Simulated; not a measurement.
# The cost of calculations on Li2F

Li2F has 3 atoms, and is taken here with a charge of −1 and with spin multiplicity 3, which need not be its ground state. A run at the PBE0-D4/def2-TZVPD level (74 basis functions) needed 0.50 s, on 4 threads of an Arm Neoverse V2. Every run below took under ten seconds.

Neighbour distances: Li–F 1.67 Å, Li–Li 2.76 Å. Single points, run with an electronic-structure code. Settings: def2-TZVPD (74 functions); unrestricted; no search from other starts. Each run used 4 threads of an Arm Neoverse V2.

| Method | Energy (hartree) | Wall time | Notes |
| --- | --- | --- | --- |
| PBE-D4 | −114.88726 | 0.50 s | started from an earlier run |
| r²SCAN-D4 | −114.97357 | 1.1 s | started from an earlier run |
| PBE0-D4 | −114.89403 | 0.50 s |  |

No ratio to PBE-D4 is drawn for r²SCAN-D4 or PBE0-D4, because of different settings or a start from an earlier run. The highest filled level lies above zero in at least one run, where the extra charge is then held only by the finite basis.

The PBE0-D4 run was launched with `dft run in.yaml --threads 4 --pin off --events-out ev --progress --plain --max-ram 3916MiB`.

Each time is the wall time of a single run on a host shared with other jobs, which makes it rough. The program was a development build of December 2026, and later builds may differ in speed. The results hold for the settings shown, and need not be converged.
